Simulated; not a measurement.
# In3S4: results and run times by method

The system is a crystal of composition In3S4. A relaxation of cell and atoms at the r²SCAN level (14 atoms, 5×5×5 k mesh) needed 61 s, on 4 threads of an Arm Neoverse V1. Every run below took under five minutes.

Starting cell: 14 atoms, space group Fd-3m, edges of 7.583 Å, angles of 60°, 22.02 Å³ per atom. Relaxations of cell and atoms, computed with an electronic-structure code. Settings: a 5×5×5 k mesh; no spin polarisation. Each one ran with 4 threads of an Arm Neoverse V1.

| Method | Basis | Relaxed volume (Å³/atom) | Gap (eV) | Wall time |
| --- | --- | --- | --- | --- |
| LDA | PAW (an earlier set), 420 eV | 23.02 | none | 34 s |
| PBE | PAW (an earlier set), 420 eV | 24.94 | none | 33 s |
| r²SCAN | PAW (an earlier set), 500 eV | 24.10 | none | 61 s |

No ratio to PBE is drawn for r²SCAN, since the runs differ in settings.

The r²SCAN run was launched with `dft run input.yaml --threads 4 --pin off --max-ram 10240MiB --backend cpu --events-out ev --progress --plain --runs-dir out`.

Each time is the wall time of a single run on a host shared with other jobs, which makes it rough. The program was a development build of December 2026, and later builds may differ in speed. Results belong to these settings; their convergence is not shown here.
